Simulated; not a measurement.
# Si2H8SO at 2 levels of theory: results, times and hardware

Si2H8SO has 12 atoms, and is taken here as neutral and with spin multiplicity 1. A geometry optimisation at the PBE0-D4/6-31G* level (88 basis functions) took 27 s, on 2 threads of an Arm Neoverse V1. Every run below took under a minute.

Neighbour distances at the start include: Si–S 2.16 Å, Si–Si 2.34 Å, S–H 1.35 Å, Si–H 1.49 to 1.50 Å. No bond of normal length joins Si2H6S and H2O, which come within 2.66 Å. Geometry optimisation, run with an electronic-structure code. Settings: 6-31G* (88 functions). PBE0-D4 took 27 s on 2 threads of an Arm Neoverse V1. Result: energy −1056.69847 hartree, dipole 0.71 D.

Neighbour distances at the start include: Si–S 2.16 Å, Si–Si 2.35 Å, S–H 1.33 Å, Si–H 1.47 to 1.48 Å. No bond of normal length joins Si2H6S and H2O, which come within 2.61 Å. Geometry optimisation, run with an electronic-structure code. Settings: 6-31G* (88 functions). HF took 41 s on 1 thread of an Arm Neoverse V1. Result: energy −1054.86606 hartree, dipole 0.81 D.

The PBE0-D4 run was launched with `dft run input.yaml --threads 2 --pin off --max-ram 3072MiB --backend cpu --events-out ev --progress --plain --runs-dir out`.

Times are wall-clock times, each measured once on a host shared with other jobs, which makes it rough. The times of the program are those of a development build of December 2026. Unless noted, its times include a search for a lower state from other starts. Results belong to these settings; their convergence is not shown here.
